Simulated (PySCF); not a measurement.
# Timings for CH9NSi3: HF and PBE0

CH9NSi3 (SMILES C=N[SiH2][SiH2][SiH3]) has 14 atoms, and is taken here as neutral and with spin multiplicity 1. An NMR calculation at the PBE0/pcSseg-1 level (151 basis functions) needed 39 s in PySCF, on 1 thread of an Intel Xeon at 2.5 GHz. Every run below took under a minute.

Neighbour distances include: Si–Si 2.32 Å, Si–N 1.72 Å, C–N 1.25 Å, Si–H 1.46 to 1.48 Å. NMR calculation, computed with PySCF 2.14.0 (with in-house routines). Settings: pcSseg-1 (151 functions); density fitting; continuum solvent, chloroform. PBE0 took 39 s on 1 thread of an Intel Xeon at 2.5 GHz. Result: mean C shielding 11.3 ppm, mean H shielding 26.71 ppm, HOMO–LUMO gap 6.17 eV.

Another geometry was used too. Neighbour distances include: Si–Si 2.31 to 2.32 Å, Si–N 1.68 Å, C–N 1.24 Å, Si–H 1.47 Å. The geometry need not be a minimum. Single point, run with PySCF 2.14.0 (with in-house routines). Settings: pcSseg-1 (151 functions); density fitting; continuum solvent, chloroform. HF took 7.9 s on 1 thread of an Intel Xeon at 2.5 GHz. Result: energy −964.25475 hartree, HOMO–LUMO gap 12.49 eV, dipole 1.68 D.

Each time is the wall time of a single run on a host shared with other jobs, which makes it rough. The results hold for the settings shown, and need not be converged.
